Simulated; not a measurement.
# C2H3Mg: results and run times by method

C2H3Mg has 6 atoms, and is taken here with a charge of +1 and with spin multiplicity 3, which need not be its ground state. A run at the PBE0/def2-TZVPD level (136 basis functions) took 12 s, on 1 thread of an Arm Neoverse V1. Every run below took under a minute.

Neighbour distances: Mg–C 2.07 Å, C–C 1.33 Å, C–H 1.09 to 1.10 Å. Single point, computed with an electronic-structure code. Settings: def2-TZVPD (136 functions); unrestricted. PBE0 took 12 s on 1 thread of an Arm Neoverse V1. Result: energy −277.51410 hartree.

Another geometry was used too. Neighbour distances: Mg–C 2.09 Å, C–C 1.31 Å, C–H 1.09 Å. Single point, run with an electronic-structure code. Settings: def2-SVP (61 functions); unrestricted; no search from other starts. r²SCAN-D4 took 3.6 s on 1 thread of an Arm Neoverse V1. Result: energy −277.48852 hartree.

The PBE0/def2-TZVPD run was launched with `dft run input.yaml --threads 1 --pin off --max-ram 2610MiB --events-out events.jsonl --progress --plain --runs-dir runs`.

Each time is the wall time of a single run on a shared host, where other jobs can slow it. The program was a development build of December 2026, and later builds may differ in speed. Unless noted, its times include a search for a lower state from other starts. The results hold for the settings shown, and need not be converged.
